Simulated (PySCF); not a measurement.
C8H9BGeO2S: results and run times by method

C8H9BGeO2S (SMILES OB(O)c1cc2c[c]([GeH3])ccc2s1) has 22 atoms, and is taken here as neutral and with spin multiplicity 1. A run at the B3LYP/def2-SVP level (249 basis functions) needed 30 s in PySCF, on 1 thread of an AMD EPYC 7B13 (Zen 3). Every run below took under five minutes.

Neighbour distances include: Ge–C 1.95 Å, C–S 1.74 to 1.76 Å, B–O 1.35 Å, C–C 1.36 to 1.42 Å. Single point, run with PySCF 2.14.0 (with in-house routines). Settings: def2-SVP (249 functions); density fitting. B3LYP took 30 s on 1 thread of an AMD EPYC 7B13 (Zen 3). Result: energy −2960.19850 hartree, HOMO–LUMO gap 4.84 eV, dipole 2.15 D.

The geometry is the same as above. NMR calculation, computed with PySCF 2.14.0 (with in-house routines). Settings: 6-31G* (222 functions); density fitting. KT2 took 87 s on 1 thread of an AMD EPYC 7B13 (Zen 3). Result: mean C shielding 76.7 ppm, mean H shielding 26.73 ppm, HOMO–LUMO gap 3.55 eV.

Times are wall-clock times, each measured once on a shared host, where other jobs can slow it. The results hold for the settings shown, and need not be converged.
